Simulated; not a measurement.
# GeSiH4SClF at 8 levels of theory: results, times and hardware

GeSiH4SClF (SMILES [F][Ge]([SiH3])([SH])[Cl]) has 9 atoms, and is taken here as neutral and with spin multiplicity 1. A run at the CCSD(T)/def2-TZVPP level (261 basis functions) took 5.1 min, on 4 threads of an Arm Neoverse V2. Every run below took under ten minutes.

Neighbour distances include: Ge–Cl 2.14 Å, Ge–S 2.20 Å, Ge–Si 2.39 Å, Ge–F 1.74 Å. Single points, computed with an electronic-structure code. Each one ran with 4 threads of an Arm Neoverse V2.

| Method | Basis | Energy (hartree) | Correlation energy (hartree) | HOMO–LUMO gap (eV) | Dipole (D) | Wall time | Notes |
| --- | --- | --- | --- | --- | --- | --- | --- |
| PBE-D4 | def2-TZVPP (261 functions) | −3326.42337 | – | 4.78 | 3.02 | 3.2 s | also forces |
| r²SCAN-D4 | def2-TZVPP (261 functions) | −3327.20763 | – | 5.36 | 3.17 | 7.0 s | also forces |
| B3LYP-D4 | def2-TZVPP (261 functions) | −3327.45315 | – | 6.42 | 3.20 | 8.0 s | also forces |
| PBE0-D4 | def2-TZVPP (261 functions) | −3326.57527 | – | 6.94 | – | 6.0 s |  |
| ωB97X-V | def2-TZVPP (261 functions) | −3326.93966 | – | 11.38 | – | 13 s |  |
| B2PLYP | def2-TZVPP (261 functions) | −3326.53705 | – | – | – | 8.5 s | 25 frozen orbitals |
| MP2 | def2-QZVPP (476 functions) | −3324.70372 | −1.32085 | – | – | 28 s | 25 frozen orbitals |
| CCSD(T) | def2-TZVPP (261 functions) | −3324.38284 | −1.07965 | – | – | 5.1 min | 25 frozen orbitals |

At the same numerical settings on the same kind of machine, r²SCAN-D4/def2-TZVPP took about 2.2 times as long as PBE-D4/def2-TZVPP, and B3LYP-D4/def2-TZVPP about 2.5 times. No ratio to PBE-D4/def2-TZVPP is drawn for the other higher levels, since the runs differ in settings.

The CCSD(T)/def2-TZVPP run was launched with `dft run in.yaml --threads 4 --pin off --events-out ev --progress --plain --max-ram 10444MiB`.

Each time is the wall time of a single run on a host shared with other jobs, which makes it rough. The times of the program are those of a development build of December 2026. Unless noted, its times include a search for a lower state from other starts. Results belong to these settings; their convergence is not shown here.
